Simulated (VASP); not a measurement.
# How long does r²SCAN take for MgZn3O4?

The system is a periodic cell of composition MgZn3O4. A run at the r²SCAN+rVV10 level (16 atoms, 1×1×1 shifted k mesh) needed 12 min in VASP, with 1 MPI rank on an Intel Xeon Platinum 8481C (Sapphire Rapids).

Cell: 16 atoms, space group P1, edges of 8.499, 4.249 and 4.249 Å, angles of 90°, 9.59 Å³ per atom. Single points with forces and stress, computed with VASP 6.6.1. Settings: no spin polarisation.

| Method | Basis | k mesh | Gap (eV) | Pressure (GPa) | Largest force (eV/Å) | Wall time | Hardware | Notes |
| --- | --- | --- | --- | --- | --- | --- | --- | --- |
| PBEsol | PAW (Mg, O, Zn), 600 eV | 2×2×2 shifted | 3.95 | 8.8 | 3.001 | 1.7 min | 1 MPI rank, Intel Xeon (Emerald Rapids) |  |
| r²SCAN+rVV10 | PAW (Mg, O, Zn), 660 eV | 1×1×1 shifted | 4.58 | 7.5 | 3.201 | 12 min | 1 MPI rank, Intel Xeon Platinum 8481C (Sapphire Rapids) | symmetry off |

No cost ratio is given, since the runs differ in hardware and settings. The forces show that the atoms are well away from equilibrium. The time of r²SCAN+rVV10 includes a first step with PBE, which took 2.6 min.

Each step of the r²SCAN+rVV10 run was launched with `mpirun -np 1 vasp_std > vasp.out`.

Times are wall-clock times, each measured once on a host shared with other jobs, which makes it rough. Gaps are read on the k mesh, which can miss the band edges. The 1×1×1 and 2×2×2 meshes are coarse, and a denser one would cost more. Results belong to these settings; their convergence is not shown here.
